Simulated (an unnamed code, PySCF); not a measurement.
CH5BO2 at 13 levels of theory: results, times and hardware

CH5BO2 has 9 atoms, and is taken here as neutral and with spin multiplicity 1. A run at the CCSD(T)/def2-TZVPP level (194 basis functions) finished in 6.0 s in the unnamed code, on 8 threads of an AMD EPYC 9R45 (Zen 5).

Neighbour distances: B–O 1.36 to 1.37 Å, B–C 1.57 Å, O–H 0.96 Å, C–H 1.09 to 1.10 Å. The geometry need not be a minimum. Single points, computed with the unnamed code. Each run used 8 threads of an AMD EPYC 9R45 (Zen 5).

Method     Basis                       Energy (hartree)  Correlation energy (hartree)  HOMO–LUMO gap (eV)  Wall time  Notes
LDA        def2-TZVPP (194 functions)  −214.88380        –                             –                   0.25 s
PBE-D4     def2-TZVPP (194 functions)  −216.37254        –                             –                   0.30 s
B97M-V     def2-TZVPP (194 functions)  −216.59643        –                             –                   0.85 s
r²SCAN-D4  def2-TZVPP (194 functions)  −216.51479        –                             –                   0.50 s
B3LYP-D4   def2-TZVPP (194 functions)  −216.64768        –                             –                   0.40 s
PBE0-D4    def2-TZVPP (194 functions)  −216.38681        –                             9.83                0.40 s
ωB97M-V    def2-TZVPP (194 functions)  −216.54858        –                             –                   0.90 s
B2PLYP     def2-TZVPP (194 functions)  −216.47074        –                             –                   0.60 s     4 frozen orbitals
MP2        def2-QZVPP (378 functions)  −216.23596        −0.81418                      –                   2.0 s      4 frozen orbitals
RPA@PBE    def2-TZVPP (194 functions)  −216.57103        −1.20037                      –                   0.70 s     4 frozen orbitals
CCSD(T)    def2-TZVPP (194 functions)  −216.21956        −0.80819                      –                   6.0 s      4 frozen orbitals

No ratio to PBE-D4/def2-TZVPP is drawn for the higher levels, because of different settings or a very short run.

Another geometry was used too. Neighbour distances: B–O 1.35 Å, B–C 1.61 Å, O–H 0.96 Å, C–H 1.09 Å. NMR calculations, computed with PySCF 2.14.0 (with in-house routines). Settings: density fitting. Each run used 1 thread of an Arm Neoverse V2.

Method  Basis                    Mean C shielding (ppm)  Mean H shielding (ppm)  HOMO–LUMO gap (eV)  Notes
OPBE    6-31G (46 functions)     198.0                   31.29                   7.67
PBE0    pcSseg-1 (93 functions)  186.4                   30.07                   9.72                also field gradients

The CCSD(T)/def2-TZVPP run was launched with:
    dft run in.yaml --threads 8 --pin off --events-out ev --progress --plain --max-ram 19148MiB

Times are wall-clock times, each measured once on a shared host, where other jobs can slow it. The unnamed code was a development build of December 2026, and later builds may differ in speed. Unless noted, its times include a search for a lower state from other starts. The results hold for the settings shown, and need not be converged.
